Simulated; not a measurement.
# How long does r²SCAN take for C4H4Sn?

C4H4Sn (SMILES CC#C[C]#[SnH]) has 9 atoms, and is taken here as neutral and with spin multiplicity 1. A run at the r²SCAN-D4/def2-SVP level (102 basis functions) finished in 2.9 s, on 2 threads of an AMD EPYC 7R43 (Zen 3).

Neighbour distances: Sn–C 2.04 Å, C–C 1.24 to 1.43 Å, Sn–H 1.82 Å, C–H 1.09 Å. Single points, computed with an electronic-structure code. Each run used 2 threads of an AMD EPYC 7R43 (Zen 3).

| Method | Basis | Energy (hartree) | HOMO–LUMO gap (eV) | Wall time | Notes |
| --- | --- | --- | --- | --- | --- |
| r²SCAN-D4 | def2-SVP (102 functions) | −368.82610 | 0.96 | 2.9 s | no search from other starts; core potential |
| HF | STO-3G (51 functions) | −6115.00218 | – | 1.5 s |  |

No ratio is drawn from the two times, since the runs differ in settings.

The r²SCAN-D4/def2-SVP run was launched with `dft run input.yaml --threads 2 --pin off --max-ram 5220MiB --events-out events.jsonl --progress --plain --runs-dir runs`.

Times are wall-clock times, each measured once on a host shared with other jobs, which makes it rough. The program was a development build of December 2026, and later builds may differ in speed. Unless noted, its times include a search for a lower state from other starts. The results hold for the settings shown, and need not be converged.
